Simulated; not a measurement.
# Timings for Sn12Ge18: r²SCAN and HSE06

The system is an interface cell of composition Sn12Ge18. A run at the HSE06 level (30 atoms, 4×4×1 k mesh) needed 63 s, on one NVIDIA H100 GPU and 4 threads of an AMD EPYC 7R13 (Zen 3). Every run below took under five minutes.

Cell: 30 atoms, edges of 4.624, 4.624 and 50.565 Å, angles of 90°, 90° and 120°. Single points with forces, populations and analysis of states, run with an electronic-structure code. Settings: a 4×4×1 k mesh; no spin polarisation. Hardware for each run: one NVIDIA H100 GPU and 4 threads of an AMD EPYC 7R13 (Zen 3).

| Method | Basis | Gap (eV) | Largest force (eV/Å) | Wall time |
| --- | --- | --- | --- | --- |
| r²SCAN | PAW, 500 eV | none | 0.065 | 5.3 s |
| HSE06 | PAW, 420 eV | none | 0.080 | 63 s |

No ratio is drawn from the two times, since the runs differ in settings.

The HSE06 run was launched with `dft run in.yaml --threads 4 --pin off --max-ram 42750MiB --runs-dir r --events-out ev --progress --plain --backend cuda --devices 0, --max-vram 37GiB`.

Each time is the wall time of a single run on a host shared with other jobs, which makes it rough. Other jobs may have used the GPU too. The program was a development build of December 2026, and later builds may differ in speed. The results hold for the settings shown, and need not be converged.
